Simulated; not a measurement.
# What HF and r²SCAN cost for BSiNH5

BSiNH5 (SMILES [BH3-][Si+]=[NH2+]) has 8 atoms, and is taken here with a charge of +1 and with spin multiplicity 1. A run at the r²SCAN-D4/def2-SVP level (71 basis functions) took 0.86 s, on 1 thread of an Intel Xeon 6975P-C (Granite Rapids). Every run below took under ten seconds.

Neighbour distances: Si–N 1.67 Å, B–Si 1.89 Å, N–H 1.02 Å, B–H 1.19 Å. Single points, computed with an electronic-structure code. Each one ran with 1 thread of an Intel Xeon 6975P-C (Granite Rapids).

| Method | Basis | Energy (hartree) | HOMO–LUMO gap (eV) | Wall time | Notes |
| --- | --- | --- | --- | --- | --- |
| r²SCAN-D4 | def2-SVP (71 functions) | −371.52558 | 4.08 | 0.86 s | no search from other starts |
| HF | STO-3G (24 functions) | −366.35535 | – | 0.08 s |  |

No cost ratio is given, since the runs differ in settings.

The r²SCAN-D4/def2-SVP run was launched with `dft run input.yaml --threads 1 --pin off --max-ram 2610MiB --events-out events.jsonl --progress --plain --runs-dir runs`.

Each time is the wall time of a single run on a shared host, where other jobs can slow it. The program was a development build of December 2026, and later builds may differ in speed. Unless noted, its times include a search for a lower state from other starts. The results hold for the settings shown, and need not be converged.
